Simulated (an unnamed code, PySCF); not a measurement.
# The cost of calculations on C2H4BN

C2H4BN has 8 atoms, and is taken here as neutral and with spin multiplicity 1. A run at the CCSD(T)/def2-TZVPP level (180 basis functions) finished in 26 s in the unnamed code, on 2 threads of an Intel Xeon Platinum 8175M (Skylake).

Neighbour distances: C–N 1.15 Å, B–C 1.53 to 1.54 Å, C–H 1.09 to 1.10 Å, B–H 1.19 Å. Single points, computed with the unnamed code. Settings: def2-TZVPP (180 functions). Each run used 2 threads of an Intel Xeon Platinum 8175M (Skylake).

| Method | Energy (hartree) | Correlation energy (hartree) | HOMO–LUMO gap (eV) | Wall time | Notes |
| --- | --- | --- | --- | --- | --- |
| PBE-D4 | −158.05070 | – | – | 1.7 s |  |
| r²SCAN-D4 | −158.16513 | – | – | 3.0 s |  |
| B3LYP-D4 | −158.28228 | – | – | 2.3 s |  |
| PBE0-D4 | −158.06472 | – | 6.76 | 2.4 s |  |
| ωB97M-V | −158.19710 | – | – | 5.5 s |  |
| CCSD(T) | −157.91731 | −0.66060 | – | 26 s | 4 frozen orbitals |

On like hardware and at like settings, r²SCAN-D4 took about 1.7 times as long as PBE-D4, ωB97M-V about 3.2 times and CCSD(T) about 15 times.

Another geometry was used too. Neighbour distances: C–N 1.18 Å, B–C 1.53 to 1.57 Å, C–H 1.10 to 1.11 Å, B–H 1.20 Å. Single point, run with PySCF 2.14.0. Settings: 6-31+G* (80 functions), G₀W₀@TPSS, on 1 thread of an Arm Neoverse V1. Result: HOMO–LUMO gap 10.51 eV.

The GW gap is that between quasiparticle levels.

The CCSD(T)/def2-TZVPP run was launched with `dft run in.yaml --threads 2 --pin off --events-out ev --progress --plain --max-ram 4352MiB`.

Times are wall-clock times, each measured once on a shared host, where other jobs can slow it. The unnamed code was a development build of December 2026, and later builds may differ in speed. Unless noted, its times include a search for a lower state from other starts. Results belong to these settings; their convergence is not shown here.
